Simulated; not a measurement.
# How long does PBE0 take for C2H7FSe?

C2H7FSe has 11 atoms, and is taken here as neutral and with spin multiplicity 1. A geometry optimisation at the PBE0-D4/def2-SVPD level (160 basis functions) needed 2.8 min, on 1 thread of an Arm Neoverse V1. Every run below took under five minutes.

Neighbour distances at the start: C–Se 1.96 Å, F–H 0.97 Å, C–H 1.10 to 1.11 Å. No bond of normal length joins HF and C2H6Se, which come within 2.16 Å. Geometry optimisations, computed with an electronic-structure code. Settings: def2-SVPD (160 functions). Each run used 1 thread of an Arm Neoverse V1.

| Method | Energy (hartree) | Dipole (D) | Wall time |
| --- | --- | --- | --- |
| PBE-D4 | −2580.84886 | 3.57 | 85 s |
| PBE0-D4 | −2580.93945 | 3.49 | 2.8 min |

No ratio is drawn from the two times, because of possibly different numbers of steps.

The PBE0-D4 run was launched with `dft run input.yaml --threads 1 --pin off --max-ram 2560MiB --backend cpu --events-out ev --progress --plain --runs-dir out`.

Times are wall-clock times, each measured once on a shared host, where other jobs can slow it. The times of the program are those of a development build of December 2026. Unless noted, its times include a search for a lower state from other starts. Results belong to these settings; their convergence is not shown here.
